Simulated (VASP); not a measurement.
# Li3Zn: results and run times by method

The system is a crystal of composition Li3Zn. A relaxation of cell and atoms at the r²SCAN level (4 atoms, 6×6×6 k mesh) took 17 min in VASP, with 1 MPI rank on an AMD EPYC (Zen 3).

Starting cell: 4 atoms, space group Pm-3m, edges of 4.000 Å, angles of 90°, 16.00 Å³ per atom. Relaxations of cell and atoms, run with VASP 6.6.1. Settings: no spin polarisation.

| Method | Basis | k mesh | Relaxed volume (Å³/atom) | Gap (eV) | Wall time | Hardware |
| --- | --- | --- | --- | --- | --- | --- |
| PBE | PAW (Li_sv, Zn), 750 eV | 6×6×6 | 16.46 | none | 48 s | 1 MPI rank, Intel Xeon |
| PBEsol-D3(BJ) | PAW (Li_sv, Zn), 600 eV | 11×11×11 | 14.64 | none | 60 s | 1 MPI rank, Intel Xeon Platinum 8488C (Sapphire Rapids) |
| r²SCAN | PAW (Li_sv, Zn), 830 eV | 6×6×6 | 16.26 | none | 17 min | 1 MPI rank, AMD EPYC (Zen 3) |

No ratio to PBE is drawn for r²SCAN, since the runs differ in hardware and settings. The time of r²SCAN includes a first relaxation with PBE, which took 2.5 min.

Each step of the r²SCAN run was launched with `mpirun -np 1 vasp_std > vasp.out`.

Times are wall-clock times, each measured once on a host shared with other jobs, which makes it rough. Results belong to these settings; their convergence is not shown here.
